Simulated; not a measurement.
Y32N31I at 2 levels of theory: results, times and hardware

The system is a supercell of composition Y32N31I with a charge of +2 per cell. A run at the HSE06 level (64 atoms, 1×1×1 shifted k mesh) took 16 s, on one NVIDIA GB200 GPU and 8 threads of an Arm Neoverse V2. Every run below took under a minute.

Cell: 64 atoms, edges of 9.713 Å, angles of 90°, 14.32 Å³ per atom. Single points with forces, populations and analysis of states, run with an electronic-structure code. Settings: a 1×1×1 shifted k mesh; no spin polarisation; symmetry off. Each one ran with one NVIDIA GB200 GPU and 8 threads of an Arm Neoverse V2.

Method  Basis        Gap (eV)  Largest force (eV/Å)  Wall time
r²SCAN  PAW, 500 eV  1.84      0.147                 3.2 s
HSE06   PAW, 420 eV  2.48      0.200                 16 s

No ratio is drawn from the two times, since the runs differ in settings.

The HSE06 run was launched with:
    dft run in.yaml --threads 8 --pin off --max-ram 118750MiB --runs-dir r --events-out ev --progress --plain --backend cuda --devices 0, --max-vram 170GiB

Each time is the wall time of a single run on a host shared with other jobs, which makes it rough. Other jobs may have used the GPU too. The program was a development build of December 2026, and later builds may differ in speed. Gaps lie between the cell's highest filled and lowest empty level on the k mesh. The results hold for the settings shown, and need not be converged.
